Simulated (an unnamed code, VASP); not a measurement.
# How long does B3LYP take for SiF?

The system is a crystal of composition SiF. A relaxation of cell and atoms at the B3LYP level (2 atoms, 6×6×6 k mesh) took 1.7 min in the unnamed code, on one NVIDIA H100 GPU and 2 threads of an AMD EPYC 7R13 (Zen 3).

Starting cell: 2 atoms, space group R-3m, edges of 4.194 Å, angles of 37.2°, 12.10 Å³ per atom. Relaxations of cell and atoms, computed with the unnamed code. Settings: no spin polarisation.

| Method | Basis | k mesh | Relaxed volume (Å³/atom) | Gap (eV) | Wall time | Hardware | Notes |
| --- | --- | --- | --- | --- | --- | --- | --- |
| r²SCAN | PAW, 500 eV | 12×12×12 | 11.67 | none | 28 s | 2 threads, Arm Neoverse V1 |  |
| B3LYP | PAW, 420 eV | 6×6×6 | 12.56 | none | 1.7 min | 1 × NVIDIA H100 + 2 threads, AMD EPYC 7R13 (Zen 3) | also fields on a grid |
| HSE06 | PAW, 420 eV | 6×6×6 | 11.64 | none | 3.5 min | 1 × NVIDIA H100 + 2 threads, AMD EPYC 7R13 (Zen 3) |  |
| PBEsol0 | PAW, 420 eV | 6×6×6 | 11.33 | none | 86 s | 1 × NVIDIA H100 + 2 threads, AMD EPYC 7R13 (Zen 3) | also fields on a grid |

No ratio to r²SCAN is drawn for B3LYP, HSE06 or PBEsol0, since the runs differ in hardware and settings.

The cell is the same as at the start above. Single points with forces and stress, computed with VASP 6.6.1. Settings: plane waves to 520 eV with PAW (F, Si); no spin polarisation.

| Method | k mesh | Gap (eV) | Pressure (GPa) | Notes |
| --- | --- | --- | --- | --- |
| PBE | 10×10×10 | none | −0.2 | also fields on a grid |
| HF | 6×6×6 | none | 3.7 | also fields on a grid |
| PBE0 | 6×6×6 | none | −3.3 |  |

Each step of the PBE0 run was launched with `mpirun -np 1 vasp_std > vasp.out`.

Times are wall-clock times, each measured once on a shared host, where other jobs can slow it. Other jobs may have used the GPU too. The times of the unnamed code are those of a development build of December 2026. The 6×6×6 mesh is coarse, and a denser one would cost more. The results hold for the settings shown, and need not be converged.
